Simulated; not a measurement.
# What PBE and full CI cost for Be2H

Be2H has 3 atoms, and is taken here with a charge of +1 and with spin multiplicity 1. A run at the full CI/aug-cc-pVDZ level (55 basis functions) took 3.5 s, on 1 thread of an Arm Neoverse V1.

Neighbour distances: Be–Be 2.15 Å, Be–H 1.35 Å. Single points, computed with an electronic-structure code.

| Method | Basis | Energy (hartree) | Correlation energy (hartree) | HOMO–LUMO gap (eV) | Wall time | Hardware | Notes |
| --- | --- | --- | --- | --- | --- | --- | --- |
| PBE | aug-cc-pVDZ (55 functions) | −29.62834 | – | 2.40 | 0.99 s | 1 thread, Arm Neoverse V1 |  |
| r²SCAN | aug-cc-pVDZ (55 functions) | −29.67496 | – | – | 2.2 s | 1 thread, Arm Neoverse V1 | also forces |
| HF | aug-cc-pVDZ (55 functions) | −29.51205 | – | – | 0.34 s | 1 thread, Arm Neoverse V1 | unrestricted |
| B3LYP | aug-cc-pVDZ (55 functions) | −29.71767 | – | – | 1.2 s | 1 thread, Arm Neoverse V1 |  |
| CAM-B3LYP | aug-cc-pVDZ (55 functions) | −29.66927 | – | – | 1.2 s | 1 thread, Arm Neoverse V1 |  |
| ωB97X-V | aug-cc-pVDZ (55 functions) | −29.69955 | – | – | 2.6 s | 1 thread, Arm Neoverse V1 |  |
| B2PLYP | aug-cc-pVDZ (55 functions) | −29.66568 | – | – | 1.9 s | 1 thread, Arm Neoverse V1 | 2 frozen orbitals |
| MP2 | cc-pVDZ (33 functions) | −29.56303 | −0.05199 | – | 0.18 s | 1 thread, Arm Neoverse V1 | 2 frozen orbitals; also forces |
| RPA@PBE | aug-cc-pVDZ (55 functions) | −29.64809 | −0.14332 | – | 1.8 s | 1 thread, Arm Neoverse V1 | 2 frozen orbitals |
| CCSD(T) | aug-cc-pVDZ (55 functions) | −29.58806 | −0.07601 | – | 1.3 s | 1 thread, Arm Neoverse V1 | 2 frozen orbitals; also forces |
| CCSD(T) | def2-QZVPP (102 functions) | −29.59876 | −0.08285 | – | 1.2 s | 1 thread, Arm Neoverse V2 | 2 frozen orbitals |
| BCCD(T) | aug-cc-pVDZ (55 functions) | −29.58806 | −0.07602 | – | 0.60 s | 1 thread, Arm Neoverse V1 | 2 frozen orbitals |
| CCSDT(Q) | aug-cc-pVDZ (55 functions) | −29.58834 | −0.07629 | – | 3.7 s | 1 thread, Arm Neoverse V1 | 2 frozen orbitals |
| full CI | aug-cc-pVDZ (55 functions) | −29.58834 | – | – | 3.5 s | 1 thread, Arm Neoverse V1 | 2 frozen orbitals |

On like hardware and at like settings, RPA@PBE/aug-cc-pVDZ took about 1.4 times as long as B3LYP/aug-cc-pVDZ, CCSDT(Q)/aug-cc-pVDZ about 3.0 times and full CI/aug-cc-pVDZ about 2.8 times. No ratio to B3LYP/aug-cc-pVDZ is drawn for some of the others, because of different hardware or settings or a very short run. CCSDT(Q)/aug-cc-pVDZ lies 0.28 millihartree below CCSD(T)/aug-cc-pVDZ.

The full CI/aug-cc-pVDZ run was launched with `dft run in.yaml --threads 1 --pin off --events-out ev --progress --plain --max-ram 2393MiB`.

Each time is the wall time of a single run on a shared host, where other jobs can slow it. The times of the program are those of a development build of December 2026. Unless noted, its times include a search for a lower state from other starts. The results hold for the settings shown, and need not be converged.
